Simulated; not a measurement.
# The cost of calculations on CH7LiN2Si

CH7LiN2Si has 12 atoms, and is taken here as neutral and with spin multiplicity 1. A run at the r²SCAN-D4/def2-SVP level (104 basis functions) took 2.2 s, on 2 threads of an Arm Neoverse V1. Every run below took under ten seconds.

Neighbour distances include: Si–N 1.73 Å, Li–Si 2.92 Å, N–N 1.33 Å, C–N 1.26 Å. Single points, run with an electronic-structure code. Each run used 2 threads of an Arm Neoverse V1.

| Method | Basis | Energy (hartree) | Wall time | Notes |
| --- | --- | --- | --- | --- |
| r²SCAN-D4 | def2-SVP (104 functions) | −448.42718 | 2.2 s | no search from other starts |
| HF | STO-3G (36 functions) | −441.85689 | 0.16 s |  |

No ratio is drawn from the two times, since the runs differ in settings.

The r²SCAN-D4/def2-SVP run was launched with `dft run input.yaml --threads 2 --pin off --max-ram 4350MiB --events-out events.jsonl --progress --plain --runs-dir runs`.

Each time is the wall time of a single run on a shared host, where other jobs can slow it. The program was a development build of December 2026, and later builds may differ in speed. Unless noted, its times include a search for a lower state from other starts. The results hold for the settings shown, and need not be converged.
